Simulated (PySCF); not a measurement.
The cost of calculations on C7H5ClF4

C7H5ClF4 (SMILES C=CC(F)(Cl)C#CCC(F)(F)F) has 17 atoms, and is taken here as neutral and with spin multiplicity 1. An NMR calculation at the PBE0/pcSseg-1 level (236 basis functions) took 1.7 min in PySCF, on 2 threads of an Intel Xeon at 2.5 GHz. Every run below took under ten minutes.

Neighbour distances: C–Cl 1.81 Å, C–F 1.33 to 1.36 Å, C–C 1.21 to 1.52 Å, C–H 1.09 to 1.10 Å. NMR calculations, computed with PySCF 2.14.0 (with in-house routines). Settings: density fitting. Each run used 2 threads of an Intel Xeon at 2.5 GHz.

Method  Basis                     Mean C shielding (ppm)  Mean H shielding (ppm)  HOMO–LUMO gap (eV)  Wall time  Notes
KT2     pcSseg-2 (509 functions)  83.8                    26.48                   4.72                5.4 min
PBE0    pcSseg-1 (236 functions)  84.3                    26.57                   6.96                1.7 min    also field gradients and fields on a grid

No cost ratio is given, since the runs differ in settings.

Each time is the wall time of a single run on a host shared with other jobs, which makes it rough. The results hold for the settings shown, and need not be converged.
